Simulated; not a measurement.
# What PBEsol and r²SCAN cost for SO2

The system is a crystal of composition SO2. A relaxation of cell and atoms at the r²SCAN+rVV10 level (3 atoms, 8×8×8 k mesh) needed 4.8 s, on 2 threads of an Intel Xeon 6975P-C (Granite Rapids). Every run below took under ten seconds.

Starting cell: 3 atoms, space group Fm-3m, edges of 3.427 Å, angles of 60°, 9.49 Å³ per atom. Relaxation of cell and atoms, computed with an electronic-structure code. Settings: plane waves to 500 eV with PAW; an 8×8×8 k mesh; no spin polarisation. r²SCAN+rVV10 took 4.8 s on 2 threads of an Intel Xeon 6975P-C (Granite Rapids). Result: relaxed volume 9.60 Å³/atom, gap 0.14 eV.

Starting cell: 3 atoms, space group Fm-3m, edges of 4.195 Å, angles of 60°, 17.40 Å³ per atom. Relaxation of cell and atoms, computed with an electronic-structure code. Further output: fields on a grid. Settings: plane waves to 420 eV with PAW; a 6×6×6 k mesh; no spin polarisation. PBEsol took 3.6 s on 2 threads of an Intel Xeon 6975P-C (Granite Rapids). Result: relaxed volume 9.49 Å³/atom, gap 0.02 eV.

The r²SCAN+rVV10 run was launched with `dft run input.yaml --threads 2 --pin off --max-ram 2211MiB --backend cpu --events-out ev --progress --plain --runs-dir out`.

Times are wall-clock times, each measured once on a host shared with other jobs, which makes it rough. The times of the program are those of a development build of December 2026. Gaps are read on the k mesh, which can miss the band edges. The results hold for the settings shown, and need not be converged.
